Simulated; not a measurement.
# CuN3H9F: results and run times by method

CuN3H9F has 14 atoms, and is taken here as neutral and with spin multiplicity 1. A run at the PBE0-D4/def2-TZVP level (223 basis functions) needed 4.0 s, on 4 threads of an Arm Neoverse V1.

Neighbour distances: Cu–F 1.86 Å, Cu–N 2.05 to 2.06 Å, N–H 1.03 to 1.04 Å. Single points, run with an electronic-structure code. Settings: def2-TZVP (223 functions); no search from other starts. Each one ran with 4 threads of an Arm Neoverse V1.
- LDA (started from an earlier run): 1.6 s; energy −1905.41952 hartree, HOMO–LUMO gap 0.63 eV
- PBE-D4 (started from an earlier run): 3.0 s; energy −1909.67064 hartree, HOMO–LUMO gap 0.52 eV
- PBE0-D4: 4.0 s; energy −1909.67277 hartree, HOMO–LUMO gap 2.80 eV

No ratio to PBE-D4 is drawn for PBE0-D4, since the runs differ in settings.

The PBE0-D4 run was launched with `dft run in.yaml --threads 4 --pin off --events-out ev --progress --plain --max-ram 4787MiB`.

Times are wall-clock times, each measured once on a shared host, where other jobs can slow it. The times of the program are those of a development build of December 2026. The results hold for the settings shown, and need not be converged.
